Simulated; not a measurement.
# Timings for BSiH5SO2: LDA, CCSD(T) and more

BSiH5SO2 (SMILES BO[SiH](O)S) has 10 atoms, and is taken here as neutral and with spin multiplicity 1. A run at the CCSD(T)/def2-TZVPP level (247 basis functions) finished in 66 s, on 4 threads of an Intel Xeon at 2.6 GHz. Every run below took under five minutes.

Neighbour distances include: Si–S 2.12 Å, Si–O 1.63 to 1.65 Å, B–O 1.35 Å, S–H 1.34 Å. Single points, run with an electronic-structure code. Hardware for each run: 4 threads of an Intel Xeon at 2.6 GHz.

| Method | Basis | Energy (hartree) | Correlation energy (hartree) | HOMO–LUMO gap (eV) | Dipole (D) | Wall time | Notes |
| --- | --- | --- | --- | --- | --- | --- | --- |
| LDA | def2-TZVPP (247 functions) | −862.33273 | – | 4.63 | – | 1.1 s |  |
| BLYP-D4 | def2-TZVPP (247 functions) | −866.22003 | – | 4.73 | – | 1.6 s |  |
| B97M-V | def2-TZVPP (247 functions) | −866.04068 | – | 5.45 | – | 6.0 s |  |
| r²SCAN-D4 | def2-TZVPP (247 functions) | −866.10805 | – | 5.48 | 1.27 | 3.3 s | also forces |
| CAM-B3LYP-D4 | def2-TZVPP (247 functions) | −866.21430 | – | 9.42 | – | 2.7 s |  |
| HSE06-D4 | def2-TZVPP (247 functions) | −865.77165 | – | 6.26 | – | 2.6 s |  |
| PBE0-D4 | def2-TZVPP (247 functions) | −865.79477 | – | 7.05 | – | 2.3 s |  |
| PBE-QIDH | def2-TZVPP (247 functions) | −865.59959 | – | – | – | 4.0 s | 13 frozen orbitals |
| MP2 | def2-QZVPP (461 functions) | −865.03358 | −0.93986 | – | – | 14 s | 13 frozen orbitals |
| RPA@PBE | def2-TZVPP (247 functions) | −865.42493 | −1.42495 | – | – | 3.7 s | 13 frozen orbitals |
| CCSD(T) | def2-TZVPP (247 functions) | −865.00957 | −0.94559 | – | – | 66 s | 13 frozen orbitals |

At the same numerical settings on the same kind of machine, PBE-QIDH/def2-TZVPP took about 3.6 times as long as LDA/def2-TZVPP, RPA@PBE/def2-TZVPP about 3.3 times and CCSD(T)/def2-TZVPP about 60 times. No ratio to LDA/def2-TZVPP is drawn for r²SCAN-D4/def2-TZVPP or MP2/def2-QZVPP, since the runs differ in settings.

The CCSD(T)/def2-TZVPP run was launched with `dft run in.yaml --threads 4 --pin off --events-out ev --progress --plain --max-ram 10444MiB`.

Each time is the wall time of a single run on a shared host, where other jobs can slow it. The program was a development build of December 2026, and later builds may differ in speed. Unless noted, its times include a search for a lower state from other starts. The results hold for the settings shown, and need not be converged.
